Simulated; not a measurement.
# BNH4OCl: results and run times by method

BNH4OCl has 8 atoms, and is taken here as neutral and with spin multiplicity 2. A run at the CCSD(T)/def2-SVP level (80 basis functions) needed 41 s, on 1 thread of an AMD EPYC (Zen 3).

Neighbour distances include: B–Cl 1.86 Å, B–O 1.39 Å, B–N 1.49 Å, O–H 0.97 Å. Single points, run with an electronic-structure code. Settings: unrestricted. Each run used 1 thread of an AMD EPYC (Zen 3).

| Method | Basis | Energy (hartree) | Correlation energy (hartree) | Dipole (D) | Wall time | Notes |
| --- | --- | --- | --- | --- | --- | --- |
| PBE0 | def2-TZVPD (196 functions) | −617.23036 | – | 2.61 | 27 s | also forces |
| MP2 | def2-TZVPP (191 functions) | −616.69268 | −0.74700 | – | 26 s | 8 frozen orbitals |
| CCSD(T) | def2-SVP (80 functions) | −616.23475 | −0.63307 | – | 41 s | 8 frozen orbitals |

No ratio to PBE0/def2-TZVPD is drawn for MP2/def2-TZVPP or CCSD(T)/def2-SVP, since the runs differ in settings.

Another geometry was used too. Neighbour distances include: B–Cl 2.09 Å, B–O 1.36 Å, B–N 1.44 Å, O–H 0.96 Å. Single point, run with an electronic-structure code. Settings: def2-SVP (80 functions); unrestricted; no search from other starts. r²SCAN-D4 took 7.5 s on 1 thread of an AMD EPYC (Zen 3). Result: energy −617.08980 hartree.

The CCSD(T)/def2-SVP run was launched with `dft run input.yaml --threads 1 --pin off --max-ram 2610MiB --events-out events.jsonl --progress --plain --runs-dir runs`.

Each time is the wall time of a single run on a host shared with other jobs, which makes it rough. The program was a development build of December 2026, and later builds may differ in speed. Unless noted, its times include a search for a lower state from other starts. Results belong to these settings; their convergence is not shown here.
